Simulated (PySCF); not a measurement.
# Timings for C2H8Si2: r²SCAN, MP2 and more

C2H8Si2 (SMILES C=C[SiH2][SiH3]) has 12 atoms, and is taken here as neutral and with spin multiplicity 1. A run at the MP2/aug-cc-pVDZ level (172 basis functions) took 4.9 min in PySCF, on 1 thread of an Intel Xeon at 2.5 GHz (Skylake/Cascade Lake). Every run below took under ten minutes.

Neighbour distances include: Si–Si 2.34 Å, Si–C 1.86 Å, C–C 1.33 Å, Si–H 1.49 Å. Single points, run with PySCF 2.14.0. Each one ran with 1 thread of an Intel Xeon at 2.5 GHz (Skylake/Cascade Lake).

| Method | Basis | Energy (hartree) | Correlation energy (hartree) | HOMO–LUMO gap (eV) | Dipole (D) | Wall time | Notes |
| --- | --- | --- | --- | --- | --- | --- | --- |
| r²SCAN | aug-cc-pVDZ (172 functions) | −659.86672 | – | 5.38 | 0.75 | 5.3 min | also forces |
| HF | def2-SVP (104 functions) | −657.98783 | – | 13.30 | 0.93 | 23 s | also forces |
| B3LYP | 6-31+G* (96 functions) | −659.98455 | – | 6.61 | 0.77 | 96 s | also forces |
| PBE0 | 6-311+G** (152 functions) | −659.65825 | – | 6.98 | 0.74 | 2.5 min | also forces |
| B2PLYP | 3-21G (60 functions) | −656.03188 | – | – | – | 29 s | 12 frozen orbitals |
| MP2 | aug-cc-pVDZ (172 functions) | −658.72793 | −0.49310 | – | – | 4.9 min | 12 frozen orbitals; also forces |

With matching settings and hardware, MP2/aug-cc-pVDZ took about as long as r²SCAN/aug-cc-pVDZ. No ratio to r²SCAN/aug-cc-pVDZ is drawn for B3LYP/6-31+G*, PBE0/6-311+G** or B2PLYP/3-21G, since the runs differ in settings.

The MP2/aug-cc-pVDZ run was launched with `OMP_NUM_THREADS=1 python run.py`.

Times are wall-clock times, each measured once on a shared host, where other jobs can slow it. Results belong to these settings; their convergence is not shown here.
